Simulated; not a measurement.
# Timings for BSiHO: PBE, B3LYP and more

BSiHO has 4 atoms, and is taken here as neutral and with spin multiplicity 1. A run at the B3LYP-D4/def2-TZVPP level (118 basis functions) finished in 1.8 s, on 2 threads of an Arm Neoverse V2. Every run below took under ten seconds.

Neighbour distances: Si–O 1.65 Å, B–Si 1.95 Å, O–H 0.96 Å. Single points, computed with an electronic-structure code. Settings: def2-TZVPP (118 functions). Hardware for each run: 2 threads of an Arm Neoverse V2.
- PBE-D4: 1.4 s; energy −389.78060 hartree
- r²SCAN-D4: 3.1 s; energy −389.95421 hartree
- B3LYP-D4: 1.8 s; energy −390.06558 hartree
- PBE0-D4: 1.8 s; energy −389.79561 hartree, HOMO–LUMO gap 1.66 eV
- ωB97M-V: 9.5 s; energy −389.98432 hartree

At the same numerical settings on the same kind of machine, r²SCAN-D4 took about 2.2 times as long as PBE-D4, and ωB97M-V about 6.8 times.

The B3LYP-D4 run was launched with `dft run in.yaml --threads 2 --pin off --events-out ev --progress --plain --max-ram 4352MiB`.

Each time is the wall time of a single run on a host shared with other jobs, which makes it rough. The program was a development build of December 2026, and later builds may differ in speed. Unless noted, its times include a search for a lower state from other starts. Results belong to these settings; their convergence is not shown here.
